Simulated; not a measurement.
# The cost of calculations on WH3Cl4F

WH3Cl4F has 9 atoms, and is taken here as neutral and with spin multiplicity 1. A geometry optimisation at the PBE0/def2-SVP level (133 basis functions) took 52 s, on 4 threads of an Arm Neoverse V2.

Neighbour distances at the start: W–Cl 2.26 to 2.32 Å, W–F 1.85 Å, W–H 1.66 to 1.70 Å, Cl–H 1.33 Å. No bond of normal length joins WH2Cl3F and HCl, which come within 1.86 Å. Geometry optimisation, run with an electronic-structure code. Settings: def2-SVP (133 functions); core potential. PBE0 took 52 s on 4 threads of an Arm Neoverse V2. Result: energy −2008.29871 hartree, dipole 1.33 D.

Neighbour distances at the start: W–Cl 2.30 to 2.32 Å, W–F 1.88 Å, W–H 1.69 Å, Cl–H 1.34 Å. No bond of normal length joins WH2Cl3F and HCl, which come within 2.12 Å. Geometry optimisation, computed with an electronic-structure code. Settings: def2-SVP (133 functions); core potential. PBE took 13 s on 4 threads of an Intel Xeon Platinum 8581C (Emerald Rapids). Result: energy −2008.21557 hartree, dipole 0.88 D.

The PBE0 run was launched with `dft run input.yaml --threads 4 --pin off --max-ram 5120MiB --backend cpu --events-out ev --progress --plain --runs-dir out`.

Each time is the wall time of a single run on a shared host, where other jobs can slow it. The program was a development build of December 2026, and later builds may differ in speed. Unless noted, its times include a search for a lower state from other starts. Results belong to these settings; their convergence is not shown here.
